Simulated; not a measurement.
# The cost of calculations on CBFSn

CBFSn (SMILES B#[C][Sn][F]) has 4 atoms, and is taken here as neutral and with spin multiplicity 1. A run at the r²SCAN-D4/def2-SVP level (68 basis functions) took 1.0 s, on 1 thread of an Intel Xeon 6975P-C (Granite Rapids).

Neighbour distances: Sn–F 2.08 Å, Sn–C 2.14 Å, B–C 1.31 Å. Single points, run with an electronic-structure code. Hardware for each run: 1 thread of an Intel Xeon 6975P-C (Granite Rapids).
- r²SCAN-D4 (def2-SVP, 68 functions; no search from other starts; core potential): 1.0 s; energy −376.75104 hartree, HOMO–LUMO gap 0.25 eV
- HF (STO-3G, 42 functions): 0.85 s; energy −6122.76655 hartree

No cost ratio is given, since the runs differ in settings.

The r²SCAN-D4/def2-SVP run was launched with `dft run input.yaml --threads 1 --pin off --max-ram 2610MiB --events-out events.jsonl --progress --plain --runs-dir runs`.

Each time is the wall time of a single run on a host shared with other jobs, which makes it rough. The program was a development build of December 2026, and later builds may differ in speed. Unless noted, its times include a search for a lower state from other starts. Results belong to these settings; their convergence is not shown here.
